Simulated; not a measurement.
# What PBE and r²SCAN cost for Ca2CuO3

The system is a crystal of composition Ca2CuO3. A run at the r²SCAN level (12 atoms, 8×8×4 k mesh) needed 35 s, on 1 thread of an Intel Xeon 6975P-C (Granite Rapids). Every run below took under a minute.

Cell: 12 atoms, space group P4_2/mmc, edges of 3.593, 3.593 and 12.363 Å, angles of 90°, 13.30 Å³ per atom. Single points with forces and stress, computed with an electronic-structure code. Settings: no spin polarisation. Each one ran with 1 thread of an Intel Xeon 6975P-C (Granite Rapids).

| Method | Basis | k mesh | Gap (eV) | Pressure (GPa) | Largest force (eV/Å) | Wall time |
| --- | --- | --- | --- | --- | --- | --- |
| PBE | PAW, 420 eV | 6×6×2 | none | −0.1 | 0.038 | 7.0 s |
| r²SCAN | PAW, 500 eV | 8×8×4 | none | −3.7 | 0.177 | 35 s |

No ratio is drawn from the two times, since the runs differ in settings.

The r²SCAN run was launched with `dft run input.yaml --threads 1 --pin off --max-ram 2560MiB --backend cpu --events-out ev --progress --plain --runs-dir out`.

Each time is the wall time of a single run on a shared host, where other jobs can slow it. The times of the program are those of a development build of December 2026. The results hold for the settings shown, and need not be converged.
